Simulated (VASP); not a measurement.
# Pb2C2Cl6F6 at 2 levels of theory: results, times and hardware

The system is a supercell of composition Pb2C2Cl6F6 with a charge of −1 per cell. A run at the r²SCAN level (16 atoms, 3×3×3 shifted k mesh) took 54 min in VASP, with 1 MPI rank on an Intel Xeon (Emerald Rapids).

Cell: 16 atoms, edges of 8.051, 8.011 and 6.470 Å, angles of 89.2°, 90.8° and 81°, 25.75 Å³ per atom. Single points with forces, stress and populations, run with VASP 6.6.1. Settings: a 3×3×3 shifted k mesh; spin-polarised.

| Method | Basis | Gap (eV) | Largest force (eV/Å) | Net moment (μB) | Wall time | Hardware | Notes |
| --- | --- | --- | --- | --- | --- | --- | --- |
| PBE | PAW (C, Cl, F, Pb_d), 520 eV | none | 18.456 | 0.00 | 12 min | 1 MPI rank, Intel Xeon 6975P-C (Granite Rapids) |  |
| r²SCAN | PAW (C, Cl, F, Pb_d), 580 eV | – | 18.417 | 0.87 | 54 min | 1 MPI rank, Intel Xeon (Emerald Rapids) | also fields on a grid |

No cost ratio is given, since the runs differ in hardware and settings. The forces show that the atoms are well away from equilibrium. The time of r²SCAN includes a first step with PBE, which took 16 min.

Each step of the r²SCAN run was launched with `mpirun -np 1 vasp_std > vasp.out`.

Times are wall-clock times, each measured once on a shared host, where other jobs can slow it. The results hold for the settings shown, and need not be converged.
